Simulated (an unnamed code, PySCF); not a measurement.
# How long does PBE0 take for C5H12N2?

C5H12N2 (SMILES CCNCC=NC) has 19 atoms, and is taken here as neutral and with spin multiplicity 1. A TDDFT calculation at the PBE0/def2-SVPD level (236 basis functions) finished in 72 s in PySCF, on 1 thread of an Arm Neoverse N1.

Neighbour distances: C–N 1.25 to 1.45 Å, C–C 1.49 to 1.52 Å, N–H 1.02 Å, C–H 1.09 to 1.11 Å. TDDFT calculations with polarisability, computed with PySCF 2.14.0 (with in-house routines). Settings: def2-SVPD (236 functions); density fitting. Hardware for each run: 1 thread of an Arm Neoverse N1.

| Method | Lowest singlet excitation (eV) | HOMO–LUMO gap (eV) | Wall time | Notes |
| --- | --- | --- | --- | --- |
| HCTH407 | 4.15 | 4.09 | 41 s | 1 singlet and 2 triplets; continuum solvent, benzene |
| PBE0 | 5.06 | 6.58 | 72 s | 6 singlets and 2 triplets; also fields on a grid |

No cost ratio is given, since the runs differ in settings.

Another geometry was used too. Neighbour distances: C–N 1.25 to 1.45 Å, C–C 1.50 to 1.52 Å, N–H 1.02 Å, C–H 1.09 to 1.10 Å. Single point, computed with the unnamed code. Settings: def2-SVP (158 functions); no search from other starts; r²SCAN-D4. Result: energy −306.81289 hartree.

The r²SCAN-D4/def2-SVP run was launched with `dft run input.yaml --threads 4 --pin off --max-ram 7830MiB --events-out events.jsonl --progress --plain --runs-dir runs`.

Times are wall-clock times, each measured once on a shared host, where other jobs can slow it. The unnamed code was a development build of December 2026. Results belong to these settings; their convergence is not shown here.
